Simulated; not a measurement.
What LDA and CCSD(T) cost for CH6SSi2

CH6SSi2 (SMILES [SiH3]C1[SiH2]S1) has 10 atoms, and is taken here as neutral and with spin multiplicity 1. A run at the CCSD(T)/def2-TZVPP level (241 basis functions) finished in 8.6 min, on 2 threads of an Arm Neoverse V1. Every run below took under ten minutes.

Neighbour distances include: Si–S 2.08 Å, C–S 1.88 Å, Si–C 1.84 to 1.86 Å, Si–H 1.48 to 1.49 Å. Single points, computed with an electronic-structure code. Hardware for each run: 2 threads of an Arm Neoverse V1.

Method     Basis                       Energy (hartree)  Correlation energy (hartree)  HOMO–LUMO gap (eV)  Dipole (D)  Wall time  Notes
LDA        def2-TZVPP (241 functions)  −1014.83985       –                             4.34                –           2.4 s
BLYP-D4    def2-TZVPP (241 functions)  −1018.91391       –                             4.40                –           3.8 s
B97M-V     def2-TZVPP (241 functions)  −1018.68834       –                             4.98                –           17 s
r²SCAN-D4  def2-TZVPP (241 functions)  −1018.83036       –                             4.96                1.70        9.5 s      also forces
HSE06-D4   def2-TZVPP (241 functions)  −1018.48353       –                             5.67                –           6.5 s
PBE0-D4    def2-TZVPP (241 functions)  −1018.50739       –                             6.45                –           6.5 s
ωB97X-V    def2-TZVPP (241 functions)  −1018.77123       –                             10.75               –           15 s
PBE-QIDH   def2-TZVPP (241 functions)  −1018.23831       –                             –                   –           11 s       16 frozen orbitals
MP2        def2-QZVPP (447 functions)  −1017.46716       −0.63625                      –                   –           54 s       16 frozen orbitals
RPA@PBE    def2-TZVPP (241 functions)  −1017.80260       −1.05965                      –                   –           8.5 s      16 frozen orbitals
CCSD(T)    def2-TZVPP (241 functions)  −1017.47546       −0.67555                      –                   –           8.6 min    16 frozen orbitals

With matching settings and hardware, PBE-QIDH/def2-TZVPP took about 4.6 times as long as LDA/def2-TZVPP, RPA@PBE/def2-TZVPP about 3.5 times and CCSD(T)/def2-TZVPP about 220 times. No ratio to LDA/def2-TZVPP is drawn for r²SCAN-D4/def2-TZVPP or MP2/def2-QZVPP, since the runs differ in settings.

The CCSD(T)/def2-TZVPP run was launched with:
    dft run in.yaml --threads 2 --pin off --events-out ev --progress --plain --max-ram 4352MiB

Each time is the wall time of a single run on a shared host, where other jobs can slow it. The program was a development build of December 2026, and later builds may differ in speed. Unless noted, its times include a search for a lower state from other starts. Results belong to these settings; their convergence is not shown here.
